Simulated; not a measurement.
# Timings for TiH2Se2F2: BLYP and PBE0

TiH2Se2F2 has 7 atoms, and is taken here with a charge of +1 and with spin multiplicity 2. A run at the PBE0/def2-TZVPD level (260 basis functions) took 85 s, on 2 threads of an Arm Neoverse V1.

Neighbour distances: Ti–Se 2.39 to 2.40 Å, Ti–F 1.73 Å, Se–H 1.48 Å. Single point, computed with an electronic-structure code. Settings: def2-TZVPD (260 functions); unrestricted. PBE0 took 85 s on 2 threads of an Arm Neoverse V1. Result: energy −5852.47355 hartree.

Another geometry was used too. Neighbour distances: Ti–Se 2.14 to 2.44 Å, Ti–F 1.75 to 1.93 Å, Se–H 1.41 to 1.76 Å, Ti–H 2.33 Å. The geometry need not be a minimum. Single point, computed with an electronic-structure code. Settings: def2-mTZVPP (163 functions); unrestricted. BLYP-D4 took 6.5 s on 4 threads of an Arm Neoverse V2. Result: energy −5853.50892 hartree.

The PBE0/def2-TZVPD run was launched with `dft run input.yaml --threads 2 --pin off --max-ram 6090MiB --events-out events.jsonl --progress --plain --runs-dir runs`.

Times are wall-clock times, each measured once on a host shared with other jobs, which makes it rough. The program was a development build of December 2026, and later builds may differ in speed. Unless noted, its times include a search for a lower state from other starts. The results hold for the settings shown, and need not be converged.
